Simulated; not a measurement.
# How long does B3LYP take for BPN2H10?

BPN2H10 (SMILES N=[PH3].[BH3-][NH3+]) has 14 atoms, and is taken here as neutral and with spin multiplicity 1. A run at the B3LYP-D3(BJ)-ATM/aug-cc-pVDZ level (186 basis functions) finished in 14 s, on 1 thread of an Intel Xeon at 2.7 GHz. Every run below took under a minute.

Neighbour distances include: P–N 1.56 Å, B–N 1.62 Å, P–H 1.36 to 1.40 Å, N–H 1.01 to 1.03 Å. No bond of normal length joins BNH6 and PNH4, which come within 1.82 Å. Single points, computed with an electronic-structure code. Settings: aug-cc-pVDZ (186 functions). Hardware for each run: 1 thread of an Intel Xeon at 2.7 GHz.

| Method | Energy (hartree) | Wall time |
| --- | --- | --- |
| PBEsol-D3(BJ) | −480.15903 | 10 s |
| SVWN5 | −479.16189 | 5.1 s |
| B97M-V | −481.59086 | 30 s |
| B3LYP-D3(BJ)-ATM | −481.74028 | 14 s |
| ωB97X | −481.65172 | 28 s |
| ωB97X-V | −481.59477 | 28 s |

With matching settings and hardware, B97M-V took about 2.9 times as long as PBEsol-D3(BJ), and B3LYP-D3(BJ)-ATM about 1.3 times.

The B3LYP-D3(BJ)-ATM run was launched with `dft run in.yaml --threads 1 --pin off --max-ram 2610MiB --events-out events.jsonl --progress --plain --runs-dir runs`.

Each time is the wall time of a single run on a host shared with other jobs, which makes it rough. The times of the program are those of a development build of December 2026. Unless noted, its times include a search for a lower state from other starts. The results hold for the settings shown, and need not be converged.
